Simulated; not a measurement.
# How long does r²SCAN take for CH3PSi2?

CH3PSi2 (SMILES [SiH2]=C=[Si]=P) has 7 atoms, and is taken here as neutral and with spin multiplicity 1. A run at the r²SCAN-D4/def2-SVP level (83 basis functions) needed 1.4 s, on 2 threads of an Intel Xeon Platinum 8259CL (Cascade Lake).

Neighbour distances: Si–P 2.10 Å, Si–C 1.75 Å, P–H 1.41 Å, Si–H 1.47 Å. Single points, computed with an electronic-structure code. Hardware for each run: 2 threads of an Intel Xeon Platinum 8259CL (Cascade Lake).

| Method | Basis | Energy (hartree) | HOMO–LUMO gap (eV) | Wall time | Notes |
| --- | --- | --- | --- | --- | --- |
| r²SCAN-D4 | def2-SVP (83 functions) | −959.68652 | 2.34 | 1.4 s | no search from other starts |
| HF | STO-3G (35 functions) | −946.97001 | – | 0.26 s |  |

No cost ratio is given, since the runs differ in settings.

The r²SCAN-D4/def2-SVP run was launched with `dft run input.yaml --threads 2 --pin off --max-ram 4350MiB --events-out events.jsonl --progress --plain --runs-dir runs`.

Each time is the wall time of a single run on a shared host, where other jobs can slow it. The times of the program are those of a development build of December 2026. Unless noted, its times include a search for a lower state from other starts. Results belong to these settings; their convergence is not shown here.
